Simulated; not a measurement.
# Timings for C2H3Cl2: PBE, CCSD(T) and more

C2H3Cl2 has 7 atoms, and is taken here with a charge of +1 and with spin multiplicity 1. A run at the CCSD(T)/def2-TZVPP level (188 basis functions) took 71 s, on 2 threads of an Arm Neoverse V2. Every run below took under five minutes.

Neighbour distances: Cl–Cl 2.22 Å, C–Cl 1.56 to 1.93 Å, C–H 1.09 Å. Single points, computed with an electronic-structure code. Settings: def2-TZVPP (188 functions). Each run used 2 threads of an Arm Neoverse V2.

| Method | Energy (hartree) | Correlation energy (hartree) | HOMO–LUMO gap (eV) | Wall time | Notes |
| --- | --- | --- | --- | --- | --- |
| PBE-D4 | −997.41130 | – | – | 2.1 s |  |
| r²SCAN-D4 | −997.76456 | – | – | 4.9 s |  |
| B3LYP-D4 | −997.90539 | – | – | 2.6 s |  |
| PBE0-D4 | −997.46336 | – | 3.38 | 3.1 s |  |
| ωB97M-V | −997.76476 | – | – | 9.0 s |  |
| CCSD(T) | −996.71433 | −0.81467 | – | 71 s | 12 frozen orbitals |

With matching settings and hardware, r²SCAN-D4 took about 2.3 times as long as PBE-D4, ωB97M-V about 4.3 times and CCSD(T) about 34 times.

The CCSD(T) run was launched with `dft run in.yaml --threads 2 --pin off --events-out ev --progress --plain --max-ram 4352MiB`.

Each time is the wall time of a single run on a host shared with other jobs, which makes it rough. The times of the program are those of a development build of December 2026. Unless noted, its times include a search for a lower state from other starts. Results belong to these settings; their convergence is not shown here.
